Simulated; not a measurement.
# How long does ωB97X-V take for C24H8ClCrN16?

C24H8ClCrN16 has 50 atoms, and is taken here with a charge of +1 and with spin multiplicity 1. A run at the ωB97X-V/def2-SVP level (649 basis functions) finished in 29 s, on one NVIDIA H100 GPU and 2 threads of an AMD EPYC 7R13 (Zen 3).

Neighbour distances include: Cr–Cl 2.19 Å, Cr–N 1.99 Å, C–N 1.32 to 1.38 Å, C–C 1.41 to 1.46 Å. Single point with forces, run with an electronic-structure code. Settings: STO-3G (235 functions); no search from other starts. B97M-V took 16 s on one NVIDIA H100 GPU and 2 threads of an AMD EPYC 7R13 (Zen 3). Result: energy −3261.43893 hartree.

Another geometry was used too. Neighbour distances include: Cr–Cl 1.71 Å, Cr–N 1.90 to 2.15 Å, C–N 1.01 to 1.76 Å, C–C 1.04 to 1.76 Å. No bond of normal length joins C24H6ClCrN16, H and H, which come within 1.43 Å. The geometry need not be a minimum. Single point with forces, computed with an electronic-structure code. Settings: def2-SVP (649 functions); no search from other starts; density fitting. ωB97X-V took 29 s on one NVIDIA H100 GPU and 2 threads of an AMD EPYC 7R13 (Zen 3). Result: energy −3295.10496 hartree.

The ωB97X-V/def2-SVP run was launched with `dft run in.yaml --threads 2 --pin off --events-out ev --progress --plain --max-ram 22528MiB --backend cuda --devices 0, --max-vram 18GiB`.

Times are wall-clock times, each measured once on a host shared with other jobs, which makes it rough. Other jobs may have used the GPU too. The times of the program are those of a development build of December 2026. Results belong to these settings; their convergence is not shown here.
